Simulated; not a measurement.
Timings for CdSn5O: PBE and r²SCAN

The system is a crystal of composition CdSn5O. A run at the r²SCAN level (14 atoms, 8×8×2 k mesh) finished in 13 min, on 1 thread of an Intel Xeon at 2.5 GHz (Skylake/Cascade Lake).

Cell: 14 atoms, space group P4/nmm, edges of 3.775, 3.775 and 24.381 Å, angles of 90°, 24.82 Å³ per atom. Single points with forces and stress, run with an electronic-structure code. Settings: no spin polarisation. Each one ran with 1 thread of an Intel Xeon at 2.5 GHz (Skylake/Cascade Lake).

Method  Basis        k mesh  Gap (eV)  Pressure (GPa)  Largest force (eV/Å)  Wall time  Notes
PBE     PAW, 420 eV  6×6×1   none      0.2             0.100                 43 s
r²SCAN  PAW, 500 eV  8×8×2   none      −1.9            0.592                 13 min     also bands on a path, DOS and populations

No ratio is drawn from the two times, since the runs differ in settings.

The r²SCAN run was launched with:
    dft run input.yaml --threads 1 --pin off --max-ram 2560MiB --backend cpu --events-out ev --progress --plain --runs-dir out

Times are wall-clock times, each measured once on a host shared with other jobs, which makes it rough. The times of the program are those of a development build of December 2026. The results hold for the settings shown, and need not be converged.
